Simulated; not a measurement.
# How long does CCSD(T) take for C2H5InO?

C2H5InO (SMILES OC[CH2][In]) has 9 atoms, and is taken here as neutral and with spin multiplicity 1. A run at the CCSD(T)/def2-SVP level (93 basis functions) took 7.8 s, on 2 threads of an Arm Neoverse V1. Every run below took under ten seconds.

Neighbour distances include: In–C 2.36 Å, C–O 1.46 Å, C–C 1.51 Å, O–H 0.97 Å. Single points, computed with an electronic-structure code. Settings: core potential. Each one ran with 2 threads of an Arm Neoverse V1.
- PBE0 (def2-TZVPD, 215 functions; also forces): 7.8 s; energy −344.45343 hartree, HOMO–LUMO gap 3.91 eV, dipole 1.62 D
- MP2 (def2-TZVPP, 213 functions; 7 frozen orbitals): 5.4 s; energy −343.63254 hartree, correlation energy −0.86519 hartree
- CCSD(T) (def2-SVP, 93 functions; 7 frozen orbitals): 7.8 s; energy −343.18702 hartree, correlation energy −0.60236 hartree

No ratio to PBE0/def2-TZVPD is drawn for MP2/def2-TZVPP or CCSD(T)/def2-SVP, since the runs differ in settings.

Another geometry was used too. Neighbour distances include: In–C 2.39 Å, C–O 1.45 Å, C–C 1.52 Å, O–H 0.96 Å. Single point, run with an electronic-structure code. Settings: def2-SVP (93 functions); no search from other starts; core potential. r²SCAN-D4 took 1.8 s on 2 threads of an Arm Neoverse V1. Result: energy −344.42150 hartree.

The CCSD(T)/def2-SVP run was launched with `dft run input.yaml --threads 2 --pin off --max-ram 4350MiB --events-out events.jsonl --progress --plain --runs-dir runs`.

Each time is the wall time of a single run on a shared host, where other jobs can slow it. The program was a development build of December 2026, and later builds may differ in speed. Unless noted, its times include a search for a lower state from other starts. The results hold for the settings shown, and need not be converged.
